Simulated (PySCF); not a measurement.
# How long does PBE0 take for CAlClOS?

CAlClOS (SMILES O=C=S.[Al][Cl]) has 5 atoms, and is taken here as neutral and with spin multiplicity 1. An NMR calculation at the PBE0/pcSseg-2 level (201 basis functions) finished in 23 s in PySCF, on 1 thread of an Arm Neoverse V1. Every run below took under a minute.

Neighbour distances: Al–Cl 2.19 Å, C–S 1.57 Å, C–O 1.15 Å. No bond of normal length joins AlCl and COS, which come within 3.20 Å. TDDFT calculation with polarisability, computed with PySCF 2.14.0 (with in-house routines). Settings: def2-SVPD (121 functions); density fitting. CAM-B3LYP (6 singlets and 2 triplets) took 11 s on 1 thread of an Arm Neoverse V1. Result: lowest singlet excitation 4.54 eV, HOMO–LUMO gap 7.26 eV.

The geometry is the same as above. NMR calculation with field gradients, computed with PySCF 2.14.0 (with in-house routines). Settings: pcSseg-2 (201 functions); density fitting. PBE0 took 23 s on 1 thread of an Arm Neoverse V1. Result: mean C shielding 15.1 ppm, HOMO–LUMO gap 5.03 eV.

Each time is the wall time of a single run on a shared host, where other jobs can slow it. Results belong to these settings; their convergence is not shown here.
